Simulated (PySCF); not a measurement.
# C8H17As at 2 levels of theory: results, times and hardware

C8H17As (SMILES CC(C)C1CCC[AsH]C1) has 26 atoms, and is taken here as neutral and with spin multiplicity 1. An NMR calculation at the PBE0/pcSseg-1 level (262 basis functions) took 1.7 min in PySCF, on 1 thread of an Arm Neoverse V1.

Neighbour distances: C–As 1.98 Å, C–C 1.52 to 1.55 Å, As–H 1.53 Å, C–H 1.10 to 1.11 Å. NMR calculations, run with PySCF 2.14.0 (with in-house routines). Settings: pcSseg-1 (262 functions); density fitting. Each one ran with 1 thread of an Arm Neoverse V1.
- KT3: 1.7 min; mean C shielding 153.0 ppm, mean H shielding 29.91 ppm, HOMO–LUMO gap 5.58 eV
- PBE0 (also field gradients and fields on a grid): 1.7 min; mean C shielding 156.4 ppm, mean H shielding 29.93 ppm, HOMO–LUMO gap 7.48 eV

No cost ratio is given, since the runs differ in settings.

Each time is the wall time of a single run on a shared host, where other jobs can slow it. The results hold for the settings shown, and need not be converged.
